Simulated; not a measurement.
# Timings for C3H4O2: LDA, CCSD(T) and more

C3H4O2 (SMILES OC#CCO) has 9 atoms, and is taken here as neutral and with spin multiplicity 1. A run at the CCSD(T)/def2-TZVPP level (211 basis functions) needed 2.0 min, on 2 threads of an Arm Neoverse V1. Every run below took under five minutes.

Neighbour distances: C–O 1.30 to 1.41 Å, C–C 1.20 to 1.46 Å, O–H 0.96 Å, C–H 1.09 to 1.10 Å. Single points, computed with an electronic-structure code. Each run used 2 threads of an Arm Neoverse V1.

| Method | Basis | Energy (hartree) | Correlation energy (hartree) | HOMO–LUMO gap (eV) | Dipole (D) | Wall time | Notes |
| --- | --- | --- | --- | --- | --- | --- | --- |
| LDA | def2-TZVPP (211 functions) | −265.04294 | – | 5.40 | – | 1.4 s |  |
| BLYP-D4 | def2-TZVPP (211 functions) | −267.13353 | – | 5.10 | – | 2.4 s |  |
| B97M-V | def2-TZVPP (211 functions) | −267.14096 | – | 5.93 | – | 11 s |  |
| r²SCAN-D4 | def2-TZVPP (211 functions) | −267.04297 | – | 6.30 | 1.98 | 6.0 s | also forces |
| HSE06-D4 | def2-TZVPP (211 functions) | −266.87753 | – | 6.80 | – | 3.1 s |  |
| LC-ωPBE | def2-TZVPP (211 functions) | −267.01466 | – | 12.50 | – | 2.9 s |  |
| PBE0-D4 | def2-TZVPP (211 functions) | −266.89092 | – | 7.58 | – | 2.9 s |  |
| PBE-QIDH | def2-TZVPP (211 functions) | −266.84402 | – | – | – | 6.5 s | 5 frozen orbitals |
| MP2 | aug-pcseg-2 (322 functions) | −266.60241 | −0.94033 | – | – | 36 s | 5 frozen orbitals; also forces |
| RPA@PBE | def2-TZVPP (211 functions) | −267.08550 | −1.46261 | – | – | 6.0 s | 5 frozen orbitals |
| CCSD(T) | def2-TZVPP (211 functions) | −266.67558 | −1.00088 | – | – | 2.0 min | 5 frozen orbitals |

On like hardware and at like settings, PBE-QIDH/def2-TZVPP took about 4.7 times as long as LDA/def2-TZVPP, RPA@PBE/def2-TZVPP about 4.3 times and CCSD(T)/def2-TZVPP about 87 times. No ratio to LDA/def2-TZVPP is drawn for r²SCAN-D4/def2-TZVPP or MP2/aug-pcseg-2, since the runs differ in settings.

The CCSD(T)/def2-TZVPP run was launched with `dft run in.yaml --threads 2 --pin off --events-out ev --progress --plain --max-ram 4352MiB`.

Each time is the wall time of a single run on a shared host, where other jobs can slow it. The times of the program are those of a development build of December 2026. Unless noted, its times include a search for a lower state from other starts. Results belong to these settings; their convergence is not shown here.
